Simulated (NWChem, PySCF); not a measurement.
# The cost of calculations on AlBrCl

AlBrCl has 3 atoms, and is taken here with a charge of +1 and with spin multiplicity 1. A run at the TPSSh/def2-TZVPP level (132 basis functions) finished in 30 s in PySCF, on 1 thread of an Arm Neoverse V1.

Neighbour distances: Al–Br 2.27 Å, Al–Cl 2.10 Å. Single point, computed with PySCF 2.14.0. Settings: def2-TZVPP (132 functions). TPSSh took 30 s on 1 thread of an Arm Neoverse V1. Result: energy −3276.53028 hartree, HOMO–LUMO gap 2.86 eV.

The geometry is the same as above. Single point, run with NWChem 7.3.0. Settings: def2-TZVP (122 functions), SVWN5. Result: energy −3270.52021 hartree.

The TPSSh/def2-TZVPP run was launched with `OMP_NUM_THREADS=1 python calc.py`.

Times are wall-clock times, each measured once on a host shared with other jobs, which makes it rough. The results hold for the settings shown, and need not be converged.
